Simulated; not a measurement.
# How long does PBE0 take for LaN3H6?

LaN3H6 has 10 atoms, and is taken here with a charge of +1 and with spin multiplicity 2. A run at the PBE0-D4/def2-TZVP level (169 basis functions) finished in 3.6 s, on 4 threads of an Arm Neoverse V1, building on an earlier run.

Neighbour distances: La–N 2.32 Å, N–H 1.02 Å. Single points, computed with an electronic-structure code. Settings: def2-TZVP (169 functions); unrestricted; no search from other starts; core potential; started from an earlier run. Hardware for each run: 4 threads of an Arm Neoverse V1.

| Method | Energy (hartree) | Wall time |
| --- | --- | --- |
| PBE-D4 | −199.16271 | 2.9 s |
| r²SCAN-D4 | −199.25804 | 6.0 s |
| PBE0-D4 | −199.12917 | 3.6 s |

No ratio to PBE-D4 is drawn for r²SCAN-D4 or PBE0-D4, because of a start from an earlier run.

The PBE0-D4 run was launched with `dft run in.yaml --threads 4 --pin off --events-out ev --progress --plain --max-ram 3916MiB`.

Times are wall-clock times, each measured once on a shared host, where other jobs can slow it. The times of the program are those of a development build of December 2026. The results hold for the settings shown, and need not be converged.
